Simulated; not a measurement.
# The cost of calculations on ZnGaSiHF

ZnGaSiHF has 5 atoms, and is taken here as neutral and with spin multiplicity 2. A run at the r²SCAN-D4/def2-SVP level (100 basis functions) finished in 7.5 s, on 2 threads of an Arm Neoverse V2. Every run below took under a minute.

Neighbour distances: Ga–Si 2.64 Å, Zn–Si 2.43 Å, Si–F 1.84 Å. No bond of normal length joins ZnGaSiF and H, which come within 1.92 Å. Single points, run with an electronic-structure code. Settings: unrestricted. Each run used 2 threads of an Arm Neoverse V2.
- r²SCAN-D4 (def2-SVP, 100 functions; no search from other starts): 7.5 s; energy −4093.36243 hartree
- HF (STO-3G, 51 functions): 37 s; energy −4042.56883 hartree

No ratio is drawn from the two times, since the runs differ in settings. ⟨S²⟩ of the unrestricted determinant reaches 2.44, against 0.75 for a pure spin state.

The r²SCAN-D4/def2-SVP run was launched with `dft run input.yaml --threads 2 --pin off --max-ram 4350MiB --events-out events.jsonl --progress --plain --runs-dir runs`.

Each time is the wall time of a single run on a shared host, where other jobs can slow it. The program was a development build of December 2026, and later builds may differ in speed. Unless noted, its times include a search for a lower state from other starts. The results hold for the settings shown, and need not be converged.
